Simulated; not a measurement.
# How long does r²SCAN take for Cs2AgAlCl6?

The system is a crystal of composition Cs2AgAlCl6. A run at the r²SCAN level (10 atoms, 4×4×4 k mesh) took 10 s, on 2 threads of an Arm Neoverse V2. Every run below took under a minute.

Cell: 10 atoms, space group Fm-3m, edges of 7.236 Å, angles of 60°, 26.80 Å³ per atom. Single points with forces, stress and bands on a path, computed with an electronic-structure code. Settings: a 4×4×4 k mesh; no spin polarisation. Each one ran with 2 threads of an Arm Neoverse V2.

| Method | Basis | Gap (eV) | Pressure (GPa) | Largest force (eV/Å) | Wall time |
| --- | --- | --- | --- | --- | --- |
| PBE | PAW, 420 eV | 2.23 | 1.2 | 0.059 | 4.2 s |
| r²SCAN | PAW, 500 eV | 2.89 | 0.0 | 0.002 | 10 s |

No ratio is drawn from the two times, since the runs differ in settings.

The r²SCAN run was launched with `dft run input.yaml --threads 2 --pin off --max-ram 3686MiB --backend cpu --events-out ev --progress --plain --runs-dir out`.

Each time is the wall time of a single run on a host shared with other jobs, which makes it rough. The program was a development build of December 2026, and later builds may differ in speed. Gaps are read on the k mesh, which can miss the band edges. Results belong to these settings; their convergence is not shown here.
